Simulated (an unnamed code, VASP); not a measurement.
How long does B3LYP take for HfB?

The system is a crystal of composition HfB. A relaxation of cell and atoms at the B3LYP level (2 atoms, 5×5×5 k mesh) finished in 79 s in the unnamed code, on one NVIDIA H100 GPU and 2 threads of an AMD EPYC 7R13 (Zen 3).

Starting cell: 2 atoms, space group Fm-3m, edges of 3.267 Å, angles of 60°, 12.33 Å³ per atom. Relaxations of cell and atoms, run with the unnamed code. Settings: no spin polarisation.

Method   Basis        k mesh    Relaxed volume (Å³/atom)  Gap (eV)  Wall time  Hardware
PBE      PAW, 420 eV  6×6×6     14.14                     none      7.3 s      1 thread, Intel Xeon at 2.5 GHz (Skylake/Cascade Lake)
r²SCAN   PAW, 500 eV  10×10×10  14.05                     none      8.2 s      2 threads, Arm Neoverse V2
HF       PAW, 420 eV  5×5×5     15.25                     none      2.2 min    1 × NVIDIA H100 + 2 threads, AMD EPYC 7R13 (Zen 3)
B3LYP    PAW, 420 eV  5×5×5     14.42                     none      79 s       1 × NVIDIA H100 + 2 threads, AMD EPYC 7R13 (Zen 3)
PBE0     PAW, 420 eV  5×5×5     14.08                     none      81 s       1 × NVIDIA H100 + 2 threads, AMD EPYC 7R13 (Zen 3)
PBEsol0  PAW, 420 eV  5×5×5     13.81                     none      76 s       1 × NVIDIA H100 + 2 threads, AMD EPYC 7R13 (Zen 3)

No ratio to PBE is drawn for the higher levels, since the runs differ in hardware and settings.

The cell is the same as at the start above. Single points, computed with VASP 6.6.1. Settings: plane waves to 520 eV with PAW (B, Hf_pv); no spin polarisation.

Method        k mesh  Gap (eV)  Pressure (GPa)  Hardware
PBE           6×6×6   none      30.6            1 MPI rank, AMD EPYC 9R45 (Zen 5)
r²SCAN        5×5×5   none      30.5            1 MPI rank, Intel Xeon Platinum 8488C (Sapphire Rapids)
HF            5×5×5   none      42.1            1 MPI rank, Intel Xeon Platinum 8559C (Emerald Rapids)
HSE06-D3(BJ)  6×6×6   none      20.4            1 MPI rank, AMD EPYC 9R45 (Zen 5)

Each step of the HSE06-D3(BJ) run was launched with:
    mpirun -np 1 vasp_std > vasp.out

Times are wall-clock times, each measured once on a shared host, where other jobs can slow it. Other jobs may have used the GPU too. The times of the unnamed code are those of a development build of December 2026. The 5×5×5 mesh is coarse, and a denser one would cost more. Results belong to these settings; their convergence is not shown here.
